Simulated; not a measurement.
# Timings for CHGeLiO: HF and r²SCAN

CHGeLiO (SMILES [Li-]1[O+]2[CH]=[Ge]12) has 5 atoms, and is taken here as neutral and with spin multiplicity 3, which need not be its ground state. A run at the r²SCAN-D4/def2-SVP level (74 basis functions) needed 11 s, on 1 thread of an AMD EPYC (Zen 3). Every run below took under a minute.

Neighbour distances include: Ge–O 2.07 Å, Ge–C 1.93 Å, Li–Ge 2.59 Å, C–O 1.37 Å. Single points, computed with an electronic-structure code. Settings: unrestricted. Each run used 1 thread of an AMD EPYC (Zen 3).
- r²SCAN-D4 (def2-SVP, 74 functions; no search from other starts): 11 s; energy −2197.96004 hartree
- HF (STO-3G, 34 functions): 6.9 s; energy −2170.84229 hartree

No ratio is drawn from the two times, since the runs differ in settings. A busy host probably lengthened the run of HF/STO-3G.

The r²SCAN-D4/def2-SVP run was launched with `dft run input.yaml --threads 1 --pin off --max-ram 2610MiB --events-out events.jsonl --progress --plain --runs-dir runs`.

Times are wall-clock times, each measured once on a host shared with other jobs, which makes it rough. The program was a development build of December 2026, and later builds may differ in speed. Unless noted, its times include a search for a lower state from other starts. Results belong to these settings; their convergence is not shown here.
